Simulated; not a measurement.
Timings for AlSiNH6: PBEsol and PBE0

AlSiNH6 (SMILES [AlH2][NH][SiH3]) has 9 atoms, and is taken here as neutral and with spin multiplicity 3, which need not be its ground state. A run at the PBE0/def2-TZVPD level (177 basis functions) needed 53 s, on 1 thread of an AMD EPYC (Zen 3). Every run below took under a minute.

Neighbour distances include: Si–N 1.76 Å, Al–N 1.80 Å, Si–H 1.50 to 1.51 Å, Al–H 1.59 to 1.60 Å. Single point, computed with an electronic-structure code. Settings: def2-TZVPD (177 functions); unrestricted. PBE0 took 53 s on 1 thread of an AMD EPYC (Zen 3). Result: energy −589.86052 hartree.

Another geometry was used too. Neighbour distances include: Si–N 1.73 Å, Al–N 1.78 Å, Si–H 1.49 Å, Al–H 1.58 Å. Single point with forces, run with an electronic-structure code. Settings: ANO-RCC-VTZP (182 functions); unrestricted. PBEsol-D3(BJ)-ATM took 28 s on 2 threads of an Arm Neoverse V1. Result: energy −589.63390 hartree, dipole 3.56 D.

The PBE0/def2-TZVPD run was launched with:
    dft run input.yaml --threads 1 --pin off --max-ram 2610MiB --events-out events.jsonl --progress --plain --runs-dir runs

Each time is the wall time of a single run on a host shared with other jobs, which makes it rough. The program was a development build of December 2026, and later builds may differ in speed. Unless noted, its times include a search for a lower state from other starts. The results hold for the settings shown, and need not be converged.
